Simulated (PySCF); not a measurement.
# C9H13F3: results and run times by method

C9H13F3 (SMILES FC(F)(F)C12CCCCC1CC2) has 25 atoms, and is taken here as neutral and with spin multiplicity 1. An NMR calculation at the PBE0/pcSseg-1 level (269 basis functions) finished in 61 s in PySCF, on 2 threads of an Intel Xeon Platinum 8259CL (Cascade Lake). Every run below took under five minutes.

Neighbour distances: C–F 1.34 Å, C–C 1.51 to 1.56 Å, C–H 1.10 to 1.11 Å. NMR calculations, run with PySCF 2.14.0 (with in-house routines). Settings: pcSseg-1 (269 functions); density fitting. Each one ran with 2 threads of an Intel Xeon Platinum 8259CL (Cascade Lake).
- PBE0 (also field gradients): 61 s; mean C shielding 144.6 ppm, mean H shielding 29.66 ppm, HOMO–LUMO gap 9.75 eV
- ωB97X-D: 92 s; mean C shielding 145.0 ppm, mean H shielding 29.81 ppm, HOMO–LUMO gap 13.43 eV

No ratio is drawn from the two times, since the runs differ in settings.

Each time is the wall time of a single run on a shared host, where other jobs can slow it. Results belong to these settings; their convergence is not shown here.
